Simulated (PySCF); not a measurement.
# C3H10NO4P: results and run times by method

C3H10NO4P (SMILES C[NH2+]CC(O)P(=O)([O-])O) has 19 atoms, and is taken here as neutral and with spin multiplicity 1. An NMR calculation at the B3LYP/pcSseg-1 level (210 basis functions) took 54 s in PySCF, on 1 thread of an Intel Xeon at 2.3 GHz.

Neighbour distances include: P–O 1.50 to 1.60 Å, C–P 1.84 Å, C–O 1.45 Å, C–N 1.46 to 1.50 Å. NMR calculations, computed with PySCF 2.14.0 (with in-house routines). Settings: pcSseg-1 (210 functions); density fitting. Each one ran with 1 thread of an Intel Xeon at 2.3 GHz.
- PBE: 82 s; mean C shielding 129.3 ppm, mean H shielding 27.12 ppm, HOMO–LUMO gap 4.57 eV
- B3LYP: 54 s; mean C shielding 129.0 ppm, mean H shielding 27.25 ppm, HOMO–LUMO gap 6.42 eV
- PBE0: 52 s; mean C shielding 135.5 ppm, mean H shielding 27.15 ppm, HOMO–LUMO gap 7.06 eV

On like hardware and at like settings, PBE0 took about 0.63 times as long as PBE. A ratio under one can come from fewer iterations or a quieter host.

Each time is the wall time of a single run on a host shared with other jobs, which makes it rough. The results hold for the settings shown, and need not be converged.
